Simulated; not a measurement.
# What PBE and PBE0 cost for C6H9S6V

C6H9S6V has 22 atoms, and is taken here with a charge of +1 and with spin multiplicity 2. A run at the PBE0-D4/def2-TZVP level (507 basis functions) finished in 11 min, on 8 threads of an Arm Neoverse N1.

Neighbour distances include: V–S 2.42 to 2.43 Å, V–C 2.82 Å, C–S 1.71 Å, C–C 1.50 Å. Single points, computed with an electronic-structure code. Settings: def2-TZVP (507 functions); unrestricted; no search from other starts. Each run used 8 threads of an Arm Neoverse N1.
- PBE-D4 (started from an earlier run): 87 s; energy −3565.79441 hartree
- r²SCAN-D4 (started from an earlier run): 3.5 min; energy −3566.98033 hartree
- PBE0-D4: 11 min; energy −3565.96832 hartree

No ratio to PBE-D4 is drawn for r²SCAN-D4 or PBE0-D4, because of different settings or a start from an earlier run.

The PBE0-D4 run was launched with `dft run in.yaml --threads 8 --pin off --events-out ev --progress --plain --max-ram 19148MiB`.

Each time is the wall time of a single run on a host shared with other jobs, which makes it rough. The times of the program are those of a development build of December 2026. The results hold for the settings shown, and need not be converged.
